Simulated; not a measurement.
# What r²SCAN and CCSD(T) cost for C3HCaF

C3HCaF (SMILES [F][Ca-]1[c]2c[c+]21) has 6 atoms, and is taken here as neutral and with spin multiplicity 1. A run at the CCSD(T)/def2-SVP level (85 basis functions) needed 5.1 s, on 1 thread of an Intel Xeon 6975P-C (Granite Rapids).

Neighbour distances: Ca–F 1.97 Å, Ca–C 2.41 Å, C–C 1.37 to 1.48 Å, C–H 1.09 Å. Single points, computed with an electronic-structure code. Each one ran with 1 thread of an Intel Xeon 6975P-C (Granite Rapids).

| Method | Basis | Energy (hartree) | Correlation energy (hartree) | HOMO–LUMO gap (eV) | Dipole (D) | Wall time | Notes |
| --- | --- | --- | --- | --- | --- | --- | --- |
| PBE0 | def2-TZVPD (196 functions) | −891.97687 | – | 5.73 | 3.08 | 5.4 s | also forces |
| MP2 | def2-TZVPP (174 functions) | −891.32728 | −0.89289 | – | – | 3.3 s | 9 frozen orbitals |
| CCSD(T) | def2-SVP (85 functions) | −890.81324 | −0.71766 | – | – | 5.1 s | 9 frozen orbitals |

No ratio to PBE0/def2-TZVPD is drawn for MP2/def2-TZVPP or CCSD(T)/def2-SVP, since the runs differ in settings.

Another geometry was used too. Neighbour distances: Ca–F 1.86 Å, Ca–C 2.22 Å, C–C 1.37 to 1.46 Å, C–H 1.07 Å. Single point, run with an electronic-structure code. Settings: def2-SVP (85 functions); no search from other starts. r²SCAN-D4 took 1.5 s on 1 thread of an Intel Xeon 6975P-C (Granite Rapids). Result: energy −891.89188 hartree.

The CCSD(T)/def2-SVP run was launched with `dft run input.yaml --threads 1 --pin off --max-ram 2610MiB --events-out events.jsonl --progress --plain --runs-dir runs`.

Times are wall-clock times, each measured once on a shared host, where other jobs can slow it. The program was a development build of December 2026, and later builds may differ in speed. Unless noted, its times include a search for a lower state from other starts. Results belong to these settings; their convergence is not shown here.
